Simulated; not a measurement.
What r²SCAN and CCSD(T) cost for C3H3AlSe

C3H3AlSe has 8 atoms, and is taken here as neutral and with spin multiplicity 1. A run at the CCSD(T)/def2-SVP level (107 basis functions) finished in 20 s, on 2 threads of an Intel Xeon at 2.5 GHz (Skylake/Cascade Lake). Every run below took under a minute.

Neighbour distances: Al–Se 2.13 Å, Al–C 1.92 Å, C–C 1.31 Å, C–H 1.09 to 1.10 Å. Single points, computed with an electronic-structure code. Each run used 2 threads of an Intel Xeon at 2.5 GHz (Skylake/Cascade Lake).

Method   Basis                       Energy (hartree)  Correlation energy (hartree)  HOMO–LUMO gap (eV)  Dipole (D)  Wall time  Notes
PBE0     def2-TZVPD (238 functions)  −2759.59636       –                             4.91                4.97        20 s       also forces
MP2      def2-TZVPP (225 functions)  −2757.93874       −0.79041                      –                   –           17 s       17 frozen orbitals
CCSD(T)  def2-SVP (107 functions)    −2757.36044       −0.72247                      –                   –           20 s       17 frozen orbitals

No ratio to PBE0/def2-TZVPD is drawn for MP2/def2-TZVPP or CCSD(T)/def2-SVP, since the runs differ in settings.

Another geometry was used too. Neighbour distances: Al–Se 2.18 Å, Al–C 1.98 Å, C–C 1.29 to 1.31 Å, C–H 1.08 to 1.10 Å. Single point, computed with an electronic-structure code. Settings: def2-SVP (107 functions); no search from other starts. r²SCAN-D4 took 3.3 s on 2 threads of an Intel Xeon at 2.5 GHz (Skylake/Cascade Lake). Result: energy −2759.52964 hartree, HOMO–LUMO gap 3.47 eV.

The CCSD(T)/def2-SVP run was launched with:
    dft run input.yaml --threads 2 --pin off --max-ram 4350MiB --events-out events.jsonl --progress --plain --runs-dir runs

Each time is the wall time of a single run on a host shared with other jobs, which makes it rough. The program was a development build of December 2026, and later builds may differ in speed. Unless noted, its times include a search for a lower state from other starts. The results hold for the settings shown, and need not be converged.
